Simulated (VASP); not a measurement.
# How long does HSE06 take for AuSO4?

The system is a crystal of composition AuSO4. A run at the HSE06 level (6 atoms, 3×3×3 k mesh) needed 40 min in VASP, with 1 MPI rank on an Intel Xeon.

Cell: 6 atoms, space group F-43m, edges of 5.246 Å, angles of 60°, 17.01 Å³ per atom. Single points with forces and stress, computed with VASP 6.6.1. Settings: no spin polarisation.

| Method | Basis | k mesh | Gap (eV) | Pressure (GPa) | Largest force (eV/Å) | Wall time | Hardware |
| --- | --- | --- | --- | --- | --- | --- | --- |
| PBE | PAW (Au, O, S), 600 eV | 8×8×8 | none | 66.5 | 17.322 | 1.8 min | 1 MPI rank, Intel Xeon Platinum 8481C (Sapphire Rapids) |
| HSE06 | PAW (Au, O, S), 520 eV | 3×3×3 | none | 61.7 | 19.046 | 40 min | 1 MPI rank, Intel Xeon |

No ratio is drawn from the two times, since the runs differ in hardware and settings. The forces show that the atoms are well away from equilibrium. The time of HSE06 includes a first step with PBE, which took 13 s.

Each step of the HSE06 run was launched with `mpirun -np 1 vasp_std > vasp.out`.

Times are wall-clock times, each measured once on a host shared with other jobs, which makes it rough. The 3×3×3 mesh is coarse, and a denser one would cost more. The results hold for the settings shown, and need not be converged.
